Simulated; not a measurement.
C2H7AlClN at 3 levels of theory: results, times and hardware

C2H7AlClN (SMILES [CH3][Al]([Cl])[CH2]N) has 12 atoms, and is taken here as neutral and with spin multiplicity 1. A run at the CCSD(T)/def2-SVP level (113 basis functions) finished in 22 s, on 2 threads of an AMD EPYC (Zen 3). Every run below took under a minute.

Neighbour distances include: Al–Cl 2.12 Å, Al–C 1.95 to 1.98 Å, C–N 1.47 Å, N–H 1.02 Å. Single points, computed with an electronic-structure code. Each run used 2 threads of an AMD EPYC (Zen 3).

Method   Basis                       Energy (hartree)  Correlation energy (hartree)  Wall time  Notes
MP2      def2-TZVPP (275 functions)  −836.65536        −0.83354                      15 s       13 frozen orbitals
CCSD(T)  def2-SVP (113 functions)    −836.15520        −0.72876                      22 s       13 frozen orbitals

No ratio is drawn from the two times, since the runs differ in settings.

Another geometry was used too. Neighbour distances include: Al–Cl 2.04 Å, Al–C 2.00 to 2.03 Å, C–N 1.47 Å, N–H 1.01 Å. Single point, run with an electronic-structure code. Settings: def2-SVP (113 functions); no search from other starts. r²SCAN-D4 took 3.9 s on 2 threads of an AMD EPYC (Zen 3). Result: energy −837.41202 hartree, HOMO–LUMO gap 3.60 eV.

The CCSD(T)/def2-SVP run was launched with:
    dft run input.yaml --threads 2 --pin off --max-ram 5220MiB --events-out events.jsonl --progress --plain --runs-dir runs

Each time is the wall time of a single run on a host shared with other jobs, which makes it rough. The times of the program are those of a development build of December 2026. Unless noted, its times include a search for a lower state from other starts. The results hold for the settings shown, and need not be converged.
